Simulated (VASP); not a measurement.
# What PBE and r²SCAN cost for BeB

The system is a periodic cell of composition BeB. A run at the r²SCAN level (2 atoms, 8×8×8 k mesh) finished in 82 s in VASP, with 1 MPI rank on an Intel Xeon Platinum 8488C (Sapphire Rapids).

Cell: 2 atoms, edges of 2.781 Å, angles of 60°, 7.61 Å³ per atom. Single points with forces and stress, run with VASP 6.6.1. Settings: plane waves to 520 eV with PAW (B, Be); an 8×8×8 k mesh; no spin polarisation. Each run used 1 MPI rank on an Intel Xeon Platinum 8488C (Sapphire Rapids).
- PBE: 21 s; no gap, pressure 62.3 GPa, largest force 0.586 eV/Å
- r²SCAN: 82 s; no gap, pressure 64.6 GPa, largest force 0.585 eV/Å

At the same numerical settings on the same kind of machine, r²SCAN took about 4.0 times as long as PBE. The forces show that the atoms are well away from equilibrium. The time of r²SCAN includes a first step with PBE, which took 19 s.

Each step of the r²SCAN run was launched with `mpirun -np 1 vasp_std > vasp.out`.

Each time is the wall time of a single run on a host shared with other jobs, which makes it rough. Results belong to these settings; their convergence is not shown here.
